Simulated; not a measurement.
# What PBE and CCSD(T) cost for Sn2S4

Sn2S4 has 6 atoms, and is taken here as neutral and with spin multiplicity 5, which need not be its ground state. A run at the CCSD(T)/def2-SVP level (124 basis functions) finished in 94 s, on 4 threads of an Arm Neoverse V1, building on an earlier run. Every run below took under five minutes.

Neighbour distances: Sn–S 2.45 to 2.57 Å. Single points, run with an electronic-structure code. Settings: unrestricted; no search from other starts; core potential; started from an earlier run. Hardware for each run: 4 threads of an Arm Neoverse V1.

| Method | Basis | Energy (hartree) | Correlation energy (hartree) | Wall time | Notes |
| --- | --- | --- | --- | --- | --- |
| PBE-D4 | def2-TZVP (248 functions) | −2020.84285 | – | 11 s |  |
| B97M-V | def2-TZVP (248 functions) | −2021.07132 | – | 38 s |  |
| r²SCAN-D4 | def2-TZVP (248 functions) | −2021.55441 | – | 26 s |  |
| HF | def2-TZVP (248 functions) | −2016.92744 | – | 1.7 min |  |
| PBE0-D4 | def2-TZVP (248 functions) | −2020.95038 | – | 98 s |  |
| MP2 | def2-TZVP (248 functions) | −2018.15380 | −1.22634 | 25 s | 28 frozen orbitals |
| CCSD(T) | def2-SVP (124 functions) | −2017.10981 | −0.74524 | 94 s | 28 frozen orbitals |

No ratio to PBE-D4/def2-TZVP is drawn for the higher levels, because of different settings or a start from an earlier run. ⟨S²⟩ of the unrestricted determinant reaches 6.16, against 6.00 for a pure spin state.

The CCSD(T)/def2-SVP run was launched with `dft run in.yaml --threads 4 --pin off --events-out ev --progress --plain --max-ram 4787MiB`.

Each time is the wall time of a single run on a shared host, where other jobs can slow it. The program was a development build of December 2026, and later builds may differ in speed. The results hold for the settings shown, and need not be converged.
